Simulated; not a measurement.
GaNH2Br2 at 11 levels of theory: results, times and hardware

GaNH2Br2 (SMILES [NH2][Ga]([Br])[Br]) has 6 atoms, and is taken here as neutral and with spin multiplicity 1. A run at the CCSD(T)/def2-TZVPP level (203 basis functions) finished in 3.0 min, on 4 threads of an Arm Neoverse V1. Every run below took under five minutes.

Neighbour distances: Ga–Br 2.27 Å, Ga–N 1.79 Å, N–H 1.00 Å. Single points, computed with an electronic-structure code. Each run used 4 threads of an Arm Neoverse V1.

Method     Basis                       Energy (hartree)  Correlation energy (hartree)  HOMO–LUMO gap (eV)  Dipole (D)  Wall time  Notes
LDA        def2-TZVPP (203 functions)  −7118.69593       –                             4.33                –           1.2 s
BLYP-D4    def2-TZVPP (203 functions)  −7129.40187       –                             4.31                –           2.0 s
B97M-V     def2-TZVPP (203 functions)  −7127.98461       –                             5.01                –           10 s
r²SCAN-D4  def2-TZVPP (203 functions)  −7129.22454       –                             5.01                2.46        5.5 s      also forces
HSE06-D4   def2-TZVPP (203 functions)  −7128.39166       –                             5.94                –           4.2 s
PBE0-D4    def2-TZVPP (203 functions)  −7128.38598       –                             6.71                –           3.6 s
ωB97X-V    def2-TZVPP (203 functions)  −7128.62532       –                             11.25               –           9.5 s
B2PLYP     def2-TZVPP (203 functions)  −7128.12023       –                             –                   –           6.5 s      28 frozen orbitals
MP2        def2-QZVPP (384 functions)  −7125.89626       −1.87724                      –                   –           23 s       28 frozen orbitals
RPA@PBE    def2-TZVPP (203 functions)  −7125.27041       −1.46323                      –                   –           4.9 s      28 frozen orbitals
CCSD(T)    def2-TZVPP (203 functions)  −7124.90159       −1.02389                      –                   –           3.0 min    28 frozen orbitals

On like hardware and at like settings, B2PLYP/def2-TZVPP took about 5.4 times as long as LDA/def2-TZVPP, RPA@PBE/def2-TZVPP about 4.1 times and CCSD(T)/def2-TZVPP about 150 times. No ratio to LDA/def2-TZVPP is drawn for r²SCAN-D4/def2-TZVPP or MP2/def2-QZVPP, since the runs differ in settings.

The CCSD(T)/def2-TZVPP run was launched with:
    dft run in.yaml --threads 4 --pin off --events-out ev --progress --plain --max-ram 10444MiB

Each time is the wall time of a single run on a shared host, where other jobs can slow it. The times of the program are those of a development build of December 2026. Unless noted, its times include a search for a lower state from other starts. The results hold for the settings shown, and need not be converged.
